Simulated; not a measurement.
What PBE and CCSD(T) cost for C5Si4

C5Si4 has 9 atoms, and is taken here with a charge of +1 and with spin multiplicity 2. A run at the CCSD(T)/def2-SVP level (142 basis functions) finished in 56 s, on 4 threads of an Intel Xeon Platinum 8488C (Sapphire Rapids), building on an earlier run.

Neighbour distances: Si–Si 2.64 to 2.65 Å, Si–C 1.81 to 2.29 Å, C–C 1.42 to 1.44 Å. Single points, computed with an electronic-structure code. Settings: unrestricted; no search from other starts. Each one ran with 4 threads of an Intel Xeon Platinum 8488C (Sapphire Rapids).

Method    Basis                      Energy (hartree)  Correlation energy (hartree)  Wall time  Notes
PBE-D4    def2-TZVP (303 functions)  −1347.29222       –                             19 s       started from an earlier run
HSE06-D4  def2-TZVP (303 functions)  −1347.34400       –                             21 s       started from an earlier run
PBE0-D4   def2-TZVP (303 functions)  −1347.37830       –                             26 s
CCSD(T)   def2-SVP (142 functions)   −1345.04578       −1.02917                      56 s       25 frozen orbitals; started from an earlier run

No ratio to PBE-D4/def2-TZVP is drawn for HSE06-D4/def2-TZVP, PBE0-D4/def2-TZVP or CCSD(T)/def2-SVP, because of different settings or a start from an earlier run. ⟨S²⟩ of the unrestricted determinant reaches 0.97, against 0.75 for a pure spin state.

The CCSD(T)/def2-SVP run was launched with:
    dft run in.yaml --threads 4 --pin off --events-out ev --progress --plain --max-ram 4787MiB

Each time is the wall time of a single run on a shared host, where other jobs can slow it. The times of the program are those of a development build of December 2026. The results hold for the settings shown, and need not be converged.
